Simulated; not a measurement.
# Timings for C2H3BSi: PBE, CCSD(T) and more

C2H3BSi has 7 atoms, and is taken here as neutral and with spin multiplicity 1. A run at the CCSD(T)/def2-TZVPP level (177 basis functions) finished in 34 s, on 2 threads of an Arm Neoverse V1. Every run below took under a minute.

Neighbour distances include: Si–C 1.90 to 1.96 Å, B–Si 2.02 Å, B–C 1.41 to 1.45 Å, Si–H 1.48 Å. Single points, run with an electronic-structure code. Settings: def2-TZVPP (177 functions). Hardware for each run: 2 threads of an Arm Neoverse V1.
- PBE-D4: 2.5 s; energy −391.91986 hartree
- r²SCAN-D4: 5.5 s; energy −392.11744 hartree
- B3LYP-D4: 2.8 s; energy −392.24270 hartree
- PBE0-D4: 2.9 s; energy −391.95360 hartree, HOMO–LUMO gap 3.33 eV
- ωB97M-V: 9.5 s; energy −392.14338 hartree
- CCSD(T) (8 frozen orbitals): 34 s; energy −391.51796 hartree, correlation energy −0.56938 hartree

With matching settings and hardware, r²SCAN-D4 took about 2.2 times as long as PBE-D4, ωB97M-V about 3.8 times and CCSD(T) about 14 times.

The CCSD(T) run was launched with `dft run in.yaml --threads 2 --pin off --events-out ev --progress --plain --max-ram 4352MiB`.

Times are wall-clock times, each measured once on a shared host, where other jobs can slow it. The program was a development build of December 2026, and later builds may differ in speed. Unless noted, its times include a search for a lower state from other starts. Results belong to these settings; their convergence is not shown here.
